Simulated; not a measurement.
# Timings for Al2O3: PBE, CCSD(T) and more

Al2O3 has 5 atoms, and is taken here with a charge of +1 and with spin multiplicity 2. A run at the CCSD(T)/def2-TZVPP level (177 basis functions) took 2.2 min, on 4 threads of an Arm Neoverse V1, building on an earlier run. Every run below took under five minutes.

Neighbour distances: Al–O 1.62 to 1.70 Å. Single points, computed with an electronic-structure code. Settings: unrestricted; no search from other starts. Each run used 4 threads of an Arm Neoverse V1.
- PBE-D4 (def2-TZVP, 167 functions; started from an earlier run): 8.5 s; energy −709.90012 hartree
- r²SCAN-D4 (def2-TZVP, 167 functions; started from an earlier run): 33 s; energy −710.23006 hartree
- PBE0-D4 (def2-TZVP, 167 functions): 17 s; energy −709.90041 hartree
- CCSD(T) (def2-TZVPP, 177 functions; 13 frozen orbitals; started from an earlier run): 2.2 min; energy −709.11130 hartree, correlation energy −0.81776 hartree

No ratio to PBE-D4/def2-TZVP is drawn for r²SCAN-D4/def2-TZVP, PBE0-D4/def2-TZVP or CCSD(T)/def2-TZVPP, because of different settings or a start from an earlier run.

The CCSD(T)/def2-TZVPP run was launched with `dft run in.yaml --threads 4 --pin off --events-out ev --progress --plain --max-ram 4787MiB`.

Each time is the wall time of a single run on a shared host, where other jobs can slow it. The program was a development build of December 2026, and later builds may differ in speed. The results hold for the settings shown, and need not be converged.
